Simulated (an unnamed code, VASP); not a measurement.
# How long does r²SCAN take for Cd2P3Br?

The system is a crystal of composition Cd2P3Br. A relaxation of cell and atoms at the r²SCAN+rVV10 level (6 atoms, 8×8×2 k mesh) needed 9.0 min in the unnamed code, on 2 threads of an Intel Xeon Platinum 8375C (Ice Lake).

Starting cell: 6 atoms, space group Cm, edges of 3.471, 3.471 and 11.783 Å, angles of 89.1°, 89.1° and 69.3°, 22.13 Å³ per atom. Relaxation of cell and atoms, run with the unnamed code. Further output: fields on a grid. Settings: plane waves to 500 eV with PAW; an 8×8×2 k mesh; no spin polarisation. r²SCAN+rVV10 took 9.0 min on 2 threads of an Intel Xeon Platinum 8375C (Ice Lake). Result: relaxed volume 22.32 Å³/atom, no gap.

The cell is the same as at the start above. Single point with forces and stress, computed with VASP 6.6.1. Settings: plane waves to 500 eV with PAW (Br, Cd, P); a 6×6×2 k mesh; no spin polarisation; PBEsol. Result: no gap, pressure 0.3 GPa, largest force 0.060 eV/Å.

The r²SCAN+rVV10 run was launched with `dft run input.yaml --threads 2 --pin off --max-ram 2211MiB --backend cpu --events-out ev --progress --plain --runs-dir out`.

Times are wall-clock times, each measured once on a shared host, where other jobs can slow it. The unnamed code was a development build of December 2026, and later builds may differ in speed. Results belong to these settings; their convergence is not shown here.
